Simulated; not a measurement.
C22H14: results and run times by method

C22H14 has 36 atoms, and is taken here with a charge of −1 and with spin multiplicity 2. A run at the PBE0-D4/def2-SVP level (378 basis functions) took 19 s, on 8 threads of an Intel Xeon Platinum 8488C (Sapphire Rapids).

Neighbour distances: C–C 1.38 to 1.46 Å, C–H 1.10 Å. Single points, run with an electronic-structure code. Settings: def2-SVP (378 functions); unrestricted; no search from other starts. Each one ran with 8 threads of an Intel Xeon Platinum 8488C (Sapphire Rapids).

Method   Energy (hartree)  Wall time  Notes
BLYP-D4  −845.99412        8.5 s      started from an earlier run
PBE-D4   −845.24287        8.0 s      started from an earlier run
PBE0-D4  −845.30860        19 s

No ratio to PBE-D4 is drawn for PBE0-D4, since the runs differ in settings. The highest filled level lies above zero in at least one run, where the extra charge is then held only by the finite basis.

The PBE0-D4 run was launched with:
    dft run in.yaml --threads 8 --pin off --events-out ev --progress --plain --max-ram 19148MiB

Each time is the wall time of a single run on a shared host, where other jobs can slow it. The times of the program are those of a development build of December 2026. The results hold for the settings shown, and need not be converged.
